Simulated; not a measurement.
Timings for GaSi2H7O: LDA, CCSD(T) and more

GaSi2H7O (SMILES [SiH3]O[SiH2][GaH2]) has 11 atoms, and is taken here as neutral and with spin multiplicity 1. A run at the CCSD(T)/def2-TZVPP level (261 basis functions) needed 1.7 min, on 4 threads of an Intel Xeon at 2.6 GHz. Every run below took under five minutes.

Neighbour distances: Ga–Si 2.43 Å, Si–O 1.63 to 1.68 Å, Ga–H 1.57 Å, Si–H 1.48 to 1.53 Å. Single points, computed with an electronic-structure code. Each one ran with 4 threads of an Intel Xeon at 2.6 GHz.

Method      Basis                       Energy (hartree)  Correlation energy (hartree)  HOMO–LUMO gap (eV)  Dipole (D)  Wall time  Notes
LDA         def2-TZVPP (261 functions)  −2577.43394       –                             3.41                –           1.2 s
BLYP-D4     def2-TZVPP (261 functions)  −2583.43799       –                             3.60                –           2.1 s
B97M-V      def2-TZVPP (261 functions)  −2582.84652       –                             4.05                –           7.5 s
r²SCAN-D4   def2-TZVPP (261 functions)  −2583.28060       –                             4.07                0.85        3.8 s      also forces
HSE06-D4    def2-TZVPP (261 functions)  −2582.78429       –                             4.71                –           3.5 s
PBE0-D4     def2-TZVPP (261 functions)  −2582.80284       –                             5.47                –           2.9 s
r²SCAN0-D4  def2-TZVPP (261 functions)  −2583.23726       –                             5.78                –           4.4 s
B2PLYP      def2-TZVPP (261 functions)  −2582.71990       –                             –                   –           6.0 s      20 frozen orbitals
MP2         def2-QZVPP (496 functions)  −2581.24491       −1.00865                      –                   –           25 s       20 frozen orbitals
RPA@PBE     def2-TZVPP (261 functions)  −2581.33860       −1.24613                      –                   –           4.9 s      20 frozen orbitals
CCSD(T)     def2-TZVPP (261 functions)  −2580.96886       −0.79580                      –                   –           1.7 min    20 frozen orbitals

At the same numerical settings on the same kind of machine, B2PLYP/def2-TZVPP took about 4.8 times as long as LDA/def2-TZVPP, RPA@PBE/def2-TZVPP about 3.9 times and CCSD(T)/def2-TZVPP about 84 times. No ratio to LDA/def2-TZVPP is drawn for r²SCAN-D4/def2-TZVPP or MP2/def2-QZVPP, since the runs differ in settings.

The CCSD(T)/def2-TZVPP run was launched with:
    dft run in.yaml --threads 4 --pin off --events-out ev --progress --plain --max-ram 10444MiB

Each time is the wall time of a single run on a shared host, where other jobs can slow it. The program was a development build of December 2026, and later builds may differ in speed. Unless noted, its times include a search for a lower state from other starts. The results hold for the settings shown, and need not be converged.
